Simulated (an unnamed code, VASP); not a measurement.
# The cost of calculations on WSn

The system is a crystal of composition WSn. A relaxation of cell and atoms at the r²SCAN level (2 atoms, 6×6×6 k mesh) finished in 11 min in VASP, with 1 MPI rank on an Intel Xeon Platinum 8488C (Sapphire Rapids).

Starting cell: 2 atoms, space group P-6m2, edges of 3.411, 3.411 and 3.323 Å, angles of 90°, 90° and 120°, 16.74 Å³ per atom. Relaxation of cell and atoms, computed with VASP 6.6.1. Settings: plane waves to 600 eV with PAW (Sn_d, W_sv); a 6×6×6 k mesh; no spin polarisation. r²SCAN took 11 min with 1 MPI rank on an Intel Xeon Platinum 8488C (Sapphire Rapids). Result: relaxed volume 18.57 Å³/atom, no gap.

The time of r²SCAN includes a first step with PBE, which took 8.5 s.

Starting cell: 2 atoms, space group P-6m2, edges of 3.423, 3.423 and 3.335 Å, angles of 90°, 90° and 120°, 16.92 Å³ per atom. Relaxation of cell and atoms, computed with the unnamed code. Settings: plane waves to 420 eV with PAW; a 6×6×6 k mesh; no spin polarisation; PBE. Result: relaxed volume 18.87 Å³/atom, no gap.

Each step of the r²SCAN run was launched with `mpirun -np 1 vasp_std > vasp.out`.

Times are wall-clock times, each measured once on a shared host, where other jobs can slow it. Results belong to these settings; their convergence is not shown here.
